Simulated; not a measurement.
# Timings for C5H7NS: r²SCAN, CCSD(T) and more

C5H7NS (SMILES N#CC1(S)CCC1) has 14 atoms, and is taken here as neutral and with spin multiplicity 1. A run at the CCSD(T)/def2-SVP level (137 basis functions) took 39 s, on 2 threads of an Arm Neoverse V2. Every run below took under a minute.

Neighbour distances include: C–S 1.84 Å, C–N 1.17 Å, C–C 1.46 to 1.57 Å, S–H 1.36 Å. Single points, run with an electronic-structure code. Each one ran with 2 threads of an Arm Neoverse V2.

| Method | Basis | Energy (hartree) | Correlation energy (hartree) | Wall time | Notes |
| --- | --- | --- | --- | --- | --- |
| MP2 | def2-TZVPP (326 functions) | −646.64031 | −1.19074 | 19 s | 11 frozen orbitals |
| CCSD(T) | def2-SVP (137 functions) | −646.10290 | −1.06608 | 39 s | 11 frozen orbitals |

No ratio is drawn from the two times, since the runs differ in settings.

Another geometry was used too. Neighbour distances include: C–S 1.85 Å, C–N 1.14 Å, C–C 1.43 to 1.54 Å, S–H 1.33 Å. Single point, run with an electronic-structure code. Settings: def2-SVP (137 functions); no search from other starts. r²SCAN-D4 took 3.9 s on 2 threads of an Arm Neoverse V2. Result: energy −647.15250 hartree, HOMO–LUMO gap 5.22 eV.

The CCSD(T)/def2-SVP run was launched with `dft run input.yaml --threads 2 --pin off --max-ram 5220MiB --events-out events.jsonl --progress --plain --runs-dir runs`.

Times are wall-clock times, each measured once on a host shared with other jobs, which makes it rough. The times of the program are those of a development build of December 2026. Unless noted, its times include a search for a lower state from other starts. The results hold for the settings shown, and need not be converged.
